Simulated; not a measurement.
# How long does r²SCAN take for CH7GaSZn?

CH7GaSZn has 11 atoms, and is taken here as neutral and with spin multiplicity 1. A run at the r²SCAN-D4/def2-SVP level (130 basis functions) took 3.6 s, on 2 threads of an Arm Neoverse V1. Every run below took under ten seconds.

Neighbour distances include: Zn–Ga 2.82 Å, Ga–S 2.44 Å, Zn–S 2.29 Å, Ga–C 2.05 Å. Single points, computed with an electronic-structure code. Hardware for each run: 2 threads of an Arm Neoverse V1.

| Method | Basis | Energy (hartree) | Wall time | Notes |
| --- | --- | --- | --- | --- |
| r²SCAN-D4 | def2-SVP (130 functions) | −4144.03975 | 3.6 s | no search from other starts |
| HF | STO-3G (57 functions) | −4092.74678 | 2.3 s |  |

No ratio is drawn from the two times, since the runs differ in settings.

The r²SCAN-D4/def2-SVP run was launched with `dft run input.yaml --threads 2 --pin off --max-ram 4350MiB --events-out events.jsonl --progress --plain --runs-dir runs`.

Each time is the wall time of a single run on a shared host, where other jobs can slow it. The times of the program are those of a development build of December 2026. Unless noted, its times include a search for a lower state from other starts. Results belong to these settings; their convergence is not shown here.
